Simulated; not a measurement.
# Timings for C3H4FN: ωB97X-V and B2PLYP

C3H4FN has 9 atoms, and is taken here with a charge of +1 and with spin multiplicity 2. A run at the B2PLYP/6-31G* level (78 basis functions) finished in 18 s, on 2 threads of an AMD EPYC 7R32. Every run below took under a minute.

Neighbour distances include: C–F 1.35 Å, C–N 1.25 Å, C–C 1.33 to 1.46 Å, N–H 1.02 Å. Single point with forces, run with an electronic-structure code. Settings: 6-31G* (78 functions); unrestricted. B2PLYP (5 frozen orbitals) took 18 s on 2 threads of an AMD EPYC 7R32. Result: energy −270.64699 hartree.

Another geometry was used too. Neighbour distances include: C–F 1.24 Å, C–N 1.15 Å, C–C 1.22 to 1.34 Å, N–H 0.94 Å. The geometry need not be a minimum. Single point with forces, computed with an electronic-structure code. Settings: 6-31G (53 functions); restricted open-shell; scalar-relativistic. ωB97X-V took 24 s on 2 threads of an AMD EPYC 7R32. Result: energy −270.75962 hartree.

The B2PLYP/6-31G* run was launched with `dft run in.yaml --threads 2 --pin off --events-out ev --progress --plain --max-ram 4352MiB`.

Each time is the wall time of a single run on a host shared with other jobs, which makes it rough. The program was a development build of December 2026, and later builds may differ in speed. Unless noted, its times include a search for a lower state from other starts. Results belong to these settings; their convergence is not shown here.
